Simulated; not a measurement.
# Ti3C2 at 3 levels of theory: results, times and hardware

The system is a sheet of composition Ti3C2. A run at the HSE06 level (5 atoms, 9×9×1 k mesh) took 34 s, on 8 threads of an Intel Xeon Platinum 8488C (Sapphire Rapids). Every run below took under a minute.

Cell: 5 atoms, edges of 3.096, 3.096 and 33.120 Å, angles of 90°, 90° and 120°. Single points, run with an electronic-structure code. Settings: no spin polarisation. Each one ran with 8 threads of an Intel Xeon Platinum 8488C (Sapphire Rapids).
- PBE (plane waves to 420 eV with PAW; 14×14×1 mesh): 1.7 s; no gap
- r²SCAN (plane waves to 500 eV with PAW; 14×14×1 mesh; also fields on a grid): 4.9 s; no gap
- HSE06 (plane waves to 420 eV with PAW; 9×9×1 mesh): 34 s; no gap

No ratio to PBE is drawn for r²SCAN or HSE06, since the runs differ in settings.

The HSE06 run was launched with `dft run input.yaml --threads 8 --pin off --max-ram 24576MiB --backend cpu --events-out ev --progress --plain --runs-dir out`.

Each time is the wall time of a single run on a host shared with other jobs, which makes it rough. The times of the program are those of a development build of December 2026. The results hold for the settings shown, and need not be converged.
